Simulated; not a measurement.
# CH4S2Si: results and run times by method

CH4S2Si (SMILES S=[SiH]CS) has 8 atoms, and is taken here as neutral and with spin multiplicity 1. A run at the r²SCAN-D4/def2-SVP level (88 basis functions) needed 5.4 s, on 1 thread of an AMD EPYC (Zen 3).

Neighbour distances include: Si–S 1.98 Å, C–S 1.84 Å, Si–C 1.90 Å, S–H 1.33 Å. Single points, computed with an electronic-structure code. Hardware for each run: 1 thread of an AMD EPYC (Zen 3).

| Method | Basis | Energy (hartree) | Wall time | Notes |
| --- | --- | --- | --- | --- |
| r²SCAN-D4 | def2-SVP (88 functions) | −1125.92643 | 5.4 s | no search from other starts |
| HF | STO-3G (36 functions) | −1111.63856 | 0.97 s |  |

No ratio is drawn from the two times, since the runs differ in settings.

The r²SCAN-D4/def2-SVP run was launched with `dft run input.yaml --threads 1 --pin off --max-ram 2610MiB --events-out events.jsonl --progress --plain --runs-dir runs`.

Each time is the wall time of a single run on a host shared with other jobs, which makes it rough. The times of the program are those of a development build of December 2026. Unless noted, its times include a search for a lower state from other starts. Results belong to these settings; their convergence is not shown here.
